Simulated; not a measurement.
# How long does r²SCAN take for Hf2ZnAl3?

The system is a crystal of composition Hf2ZnAl3. A relaxation of cell and atoms at the r²SCAN level (6 atoms, 9×9×9 k mesh) needed 3.4 min, on 1 thread of an Arm Neoverse V1.

Starting cell: 6 atoms, space group R-3m, edges of 5.180 Å, angles of 61°, 16.73 Å³ per atom. Relaxations of cell and atoms, computed with an electronic-structure code. Settings: a 9×9×9 k mesh; no spin polarisation. Each one ran with 1 thread of an Arm Neoverse V1.

| Method | Basis | Relaxed volume (Å³/atom) | Gap (eV) | Wall time |
| --- | --- | --- | --- | --- |
| PBE | PAW, 420 eV | 17.07 | none | 2.3 min |
| r²SCAN | PAW, 500 eV | 16.77 | none | 3.4 min |

No cost ratio is given, since the runs differ in settings.

The r²SCAN run was launched with `dft run input.yaml --threads 1 --pin off --max-ram 2560MiB --backend cpu --events-out ev --progress --plain --runs-dir out`.

Times are wall-clock times, each measured once on a shared host, where other jobs can slow it. The times of the program are those of a development build of December 2026. The results hold for the settings shown, and need not be converged.
